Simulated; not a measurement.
# C4H4BrF3: results and run times by method

C4H4BrF3 (SMILES FC(F)(F)C1(Br)CC1) has 12 atoms, and is taken here as neutral and with spin multiplicity 1. A run at the CCSD(T)/def2-SVP level (150 basis functions) took 2.0 min, on 2 threads of an Arm Neoverse V2. Every run below took under five minutes.

Neighbour distances: C–Br 1.94 Å, C–F 1.34 to 1.35 Å, C–C 1.50 to 1.51 Å, C–H 1.09 Å. Single points, computed with an electronic-structure code. Hardware for each run: 2 threads of an Arm Neoverse V2.

| Method | Basis | Energy (hartree) | Correlation energy (hartree) | Wall time | Notes |
| --- | --- | --- | --- | --- | --- |
| MP2 | def2-TZVPP (321 functions) | −3026.37241 | −1.67307 | 20 s | 16 frozen orbitals |
| CCSD(T) | def2-SVP (150 functions) | −3025.23211 | −1.39119 | 2.0 min | 16 frozen orbitals |

No ratio is drawn from the two times, since the runs differ in settings.

Another geometry was used too. Neighbour distances: C–Br 1.93 Å, C–F 1.34 Å, C–C 1.50 Å, C–H 1.08 Å. Single point, computed with an electronic-structure code. Settings: def2-SVP (150 functions); no search from other starts. r²SCAN-D4 took 4.2 s on 2 threads of an Arm Neoverse V2. Result: energy −3027.62597 hartree, HOMO–LUMO gap 5.67 eV.

The CCSD(T)/def2-SVP run was launched with `dft run input.yaml --threads 2 --pin off --max-ram 5220MiB --events-out events.jsonl --progress --plain --runs-dir runs`.

Each time is the wall time of a single run on a shared host, where other jobs can slow it. The program was a development build of December 2026, and later builds may differ in speed. Unless noted, its times include a search for a lower state from other starts. The results hold for the settings shown, and need not be converged.
